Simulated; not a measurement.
# Timings for AlPH3ClF2: HF and PBE0

AlPH3ClF2 has 8 atoms, and is taken here as neutral and with spin multiplicity 1. A geometry optimisation at the PBE0-D4/def2-SVP level (97 basis functions) needed 60 s, on 2 threads of an AMD EPYC 7R43 (Zen 3). Every run below took under five minutes.

Neighbour distances at the start: Al–P 2.29 Å, Al–F 1.66 Å, Cl–H 1.34 Å, P–H 1.43 Å. No bond of normal length joins AlPH2F2 and HCl, which come within 2.62 Å. Geometry optimisation, run with an electronic-structure code. Settings: def2-SVP (97 functions). PBE0-D4 took 60 s on 2 threads of an AMD EPYC 7R43 (Zen 3). Result: energy −1244.57640 hartree, dipole 2.83 D.

Neighbour distances at the start: Al–P 2.29 Å, Al–F 1.63 Å, Cl–H 1.32 Å, P–H 1.40 Å. No bond of normal length joins AlPH2F2 and HCl, which come within 2.63 Å. Geometry optimisation, computed with an electronic-structure code. Settings: 6-31G* (93 functions). HF took 33 s on 1 thread of an Arm Neoverse V2. Result: energy −1242.89852 hartree, dipole 2.53 D.

The PBE0-D4/def2-SVP run was launched with `dft run input.yaml --threads 2 --pin off --max-ram 3072MiB --backend cpu --events-out ev --progress --plain --runs-dir out`.

Times are wall-clock times, each measured once on a host shared with other jobs, which makes it rough. The program was a development build of December 2026, and later builds may differ in speed. Unless noted, its times include a search for a lower state from other starts. The results hold for the settings shown, and need not be converged.
